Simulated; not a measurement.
# The cost of calculations on C3H5FOS

C3H5FOS (SMILES FCC1OCS1) has 11 atoms, and is taken here as neutral and with spin multiplicity 1. A geometry optimisation at the PBE0-D4/def2-SVP level (113 basis functions) took 50 s, on 1 thread of an Arm Neoverse V2. Every run below took under a minute.

Neighbour distances at the start include: C–S 1.86 Å, C–F 1.38 Å, C–O 1.42 to 1.43 Å, C–C 1.52 Å. Geometry optimisation, computed with an electronic-structure code. Settings: def2-SVP (113 functions). PBE0-D4 took 50 s on 1 thread of an Arm Neoverse V2. Result: energy −689.74286 hartree, dipole 1.66 D.

Neighbour distances at the start include: C–S 1.79 to 1.81 Å, C–F 1.36 Å, C–O 1.45 to 1.46 Å, C–C 1.51 Å. Geometry optimisation, run with an electronic-structure code. Settings: def2-SVP (113 functions). HF took 17 s on 2 threads of an Arm Neoverse V1. Result: energy −687.93773 hartree, dipole 1.94 D.

The PBE0-D4 run was launched with `dft run input.yaml --threads 1 --pin off --max-ram 2560MiB --backend cpu --events-out ev --progress --plain --runs-dir out`.

Each time is the wall time of a single run on a shared host, where other jobs can slow it. The program was a development build of December 2026, and later builds may differ in speed. Unless noted, its times include a search for a lower state from other starts. The results hold for the settings shown, and need not be converged.
